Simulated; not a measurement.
# CH5BGeZn at 2 levels of theory: results, times and hardware

CH5BGeZn has 9 atoms, and is taken here as neutral and with spin multiplicity 1. A run at the r²SCAN-D4/def2-SVP level (116 basis functions) took 2.9 s, on 2 threads of an Arm Neoverse V1.

Neighbour distances include: Zn–Ge 2.35 Å, B–Ge 2.06 Å, B–C 1.58 Å, Ge–H 1.60 Å. Single points, run with an electronic-structure code. Each one ran with 2 threads of an Arm Neoverse V1.

| Method | Basis | Energy (hartree) | Wall time | Notes |
| --- | --- | --- | --- | --- |
| r²SCAN-D4 | def2-SVP (116 functions) | −3921.67690 | 2.9 s | no search from other starts |
| HF | STO-3G (51 functions) | −3873.65110 | 2.2 s |  |

No cost ratio is given, since the runs differ in settings.

The r²SCAN-D4/def2-SVP run was launched with `dft run input.yaml --threads 2 --pin off --max-ram 4350MiB --events-out events.jsonl --progress --plain --runs-dir runs`.

Each time is the wall time of a single run on a shared host, where other jobs can slow it. The program was a development build of December 2026, and later builds may differ in speed. Unless noted, its times include a search for a lower state from other starts. The results hold for the settings shown, and need not be converged.
